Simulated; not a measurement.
How long does CCSD(T) take for ZnNH3S?

ZnNH3S has 6 atoms, and is taken here as neutral and with spin multiplicity 1. A run at the CCSD(T)/def2-TZVPP level (179 basis functions) needed 24 s, on 2 threads of an Arm Neoverse V1.

Neighbour distances include: Zn–S 2.18 Å, Zn–N 2.39 Å, N–S 1.78 Å, Zn–H 1.53 Å. Single points, computed with an electronic-structure code. Settings: def2-TZVPP (179 functions). Each one ran with 2 threads of an Arm Neoverse V1.

Method     Energy (hartree)  Correlation energy (hartree)  HOMO–LUMO gap (eV)  Wall time  Notes
PBE-D4     −2233.67943       –                             –                   2.3 s
r²SCAN-D4  −2234.10821       –                             –                   5.5 s
B3LYP-D4   −2234.25666       –                             –                   3.2 s
PBE0-D4    −2233.72991       –                             6.26                3.4 s
ωB97M-V    −2234.03610       –                             –                   12 s
CCSD(T)    −2232.47365       −0.91588                      –                   24 s       15 frozen orbitals

At the same numerical settings on the same kind of machine, r²SCAN-D4 took about 2.4 times as long as PBE-D4, ωB97M-V about 5.1 times and CCSD(T) about 10 times.

The CCSD(T) run was launched with:
    dft run in.yaml --threads 2 --pin off --events-out ev --progress --plain --max-ram 4352MiB

Each time is the wall time of a single run on a host shared with other jobs, which makes it rough. The times of the program are those of a development build of December 2026. Unless noted, its times include a search for a lower state from other starts. Results belong to these settings; their convergence is not shown here.
